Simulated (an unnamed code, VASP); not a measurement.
# The cost of calculations on AlSi10O24

The system is a supercell of composition AlSi10O24 with a charge of −4 per cell. A run at the HSE06 level (35 atoms, 1×1×1 shifted k mesh) finished in 36 s in the unnamed code, on 8 threads of an Intel Xeon 6975P-C (Granite Rapids).

Cell: 35 atoms, edges of 7.454, 7.454 and 10.042 Å, angles of 70.3°, 70.3° and 71.4°, 13.75 Å³ per atom. Single points with forces, run with the unnamed code. Settings: spin-polarised; total moment held. Each run used 8 threads of an Intel Xeon 6975P-C (Granite Rapids).

| Method | Basis | k mesh | Gap (eV) | Largest force (eV/Å) | Net moment (μB) | Wall time |
| --- | --- | --- | --- | --- | --- | --- |
| LDA | PAW (an earlier set), 420 eV | 1×1×1 shifted | 0.31 | 0.558 | 1.00 | 2.6 s |
| PBE | PAW (an earlier set), 420 eV | 2×2×2 shifted | 0.62 | 0.017 | 1.00 | 7.1 s |
| r²SCAN | PAW (an earlier set), 500 eV | 1×1×1 shifted | 1.26 | 0.847 | 1.00 | 5.9 s |
| HSE06 | PAW (an earlier set), 420 eV | 1×1×1 shifted | 2.47 | 1.352 | 1.00 | 36 s |

No ratio to PBE is drawn for r²SCAN or HSE06, since the runs differ in settings. From LDA to HSE06 the gap goes from 0.31 to 2.47 eV.

Cell: 35 atoms, edges of 7.454, 7.454 and 10.042 Å, angles of 70.3°, 70.3° and 71.4°, 13.75 Å³ per atom. Its atoms' positions may differ from those above. Single point with forces, stress and populations, computed with VASP 6.6.1. Settings: plane waves to 520 eV with PAW (Al, O, Si); a 1×1×1 k mesh; spin-polarised; total moment held; PBE0 (PRECFOCK = Fast). Result: largest force 0.929 eV/Å, net moment 1.00 μB.

The forces show that the atoms are well away from equilibrium.

The HSE06 run was launched with `dft run input.yaml --threads 8 --pin off --max-ram 18841MiB --backend cpu --events-out ev --progress --plain --runs-dir out`.

Each time is the wall time of a single run on a host shared with other jobs, which makes it rough. The times of the unnamed code are those of a development build of December 2026. With spin, its times can include a search for a lower state. Gaps lie between the cell's highest filled and lowest empty level on the k mesh. The 1×1×1 mesh is coarse, and a denser one would cost more. Results belong to these settings; their convergence is not shown here.
